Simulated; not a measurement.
# How long does CCSD(T) take for InGeSiH2?

InGeSiH2 (SMILES [GeH]=[SiH][In]) has 5 atoms, and is taken here as neutral and with spin multiplicity 2. A run at the CCSD(T)/def2-SVP level (86 basis functions) took 49 s, on 1 thread of an Arm Neoverse V1.

Neighbour distances: In–Si 2.68 Å, Ge–Si 2.26 Å, Ge–H 1.63 Å, Si–H 1.50 Å. Single points, run with an electronic-structure code. Settings: unrestricted; core potential. Hardware for each run: 1 thread of an Arm Neoverse V1.
- PBE0 (def2-TZVPD, 171 functions; also forces): 52 s; energy −2557.42223 hartree, dipole 1.91 D
- MP2 (def2-TZVPP, 168 functions; 18 frozen orbitals): 80 s; energy −2555.25209 hartree, correlation energy −0.61904 hartree
- CCSD(T) (def2-SVP, 86 functions; 18 frozen orbitals): 49 s; energy −2554.69128 hartree, correlation energy −0.42896 hartree

No ratio to PBE0/def2-TZVPD is drawn for MP2/def2-TZVPP or CCSD(T)/def2-SVP, since the runs differ in settings. ⟨S²⟩ of the unrestricted determinant reaches 1.10, against 0.75 for a pure spin state.

The CCSD(T)/def2-SVP run was launched with `dft run input.yaml --threads 1 --pin off --max-ram 2610MiB --events-out events.jsonl --progress --plain --runs-dir runs`.

Times are wall-clock times, each measured once on a shared host, where other jobs can slow it. The times of the program are those of a development build of December 2026. Unless noted, its times include a search for a lower state from other starts. Results belong to these settings; their convergence is not shown here.
